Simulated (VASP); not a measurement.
# Timings for Mg3Mn: PBE and r²SCAN

The system is a crystal of composition Mg3Mn. A run at the r²SCAN level (4 atoms, 10×10×10 k mesh) took 9.6 min in VASP, with 1 MPI rank on an Intel Xeon. Every run below took under ten minutes.

Cell: 4 atoms, space group Pm-3m, edges of 4.298 Å, angles of 90°, 19.84 Å³ per atom. Single points with populations, run with VASP 6.6.1. Settings: a 10×10×10 k mesh; spin-polarised.

| Method | Basis | Gap (eV) | Pressure (GPa) | Net moment (μB) | Wall time | Hardware |
| --- | --- | --- | --- | --- | --- | --- |
| PBE | PAW (Mg, Mn_pv), 600 eV | none | −0.3 | 3.48 | 2.4 min | 1 MPI rank, AMD EPYC (Zen 5) |
| r²SCAN | PAW (Mg, Mn_pv), 660 eV | none | 0.7 | 4.01 | 9.6 min | 1 MPI rank, Intel Xeon |

No ratio is drawn from the two times, since the runs differ in hardware and settings. The time of r²SCAN includes a first step with PBE, which took 2.4 min.

Each step of the r²SCAN run was launched with `mpirun -np 1 vasp_std > vasp.out`.

Each time is the wall time of a single run on a host shared with other jobs, which makes it rough. The results hold for the settings shown, and need not be converged.
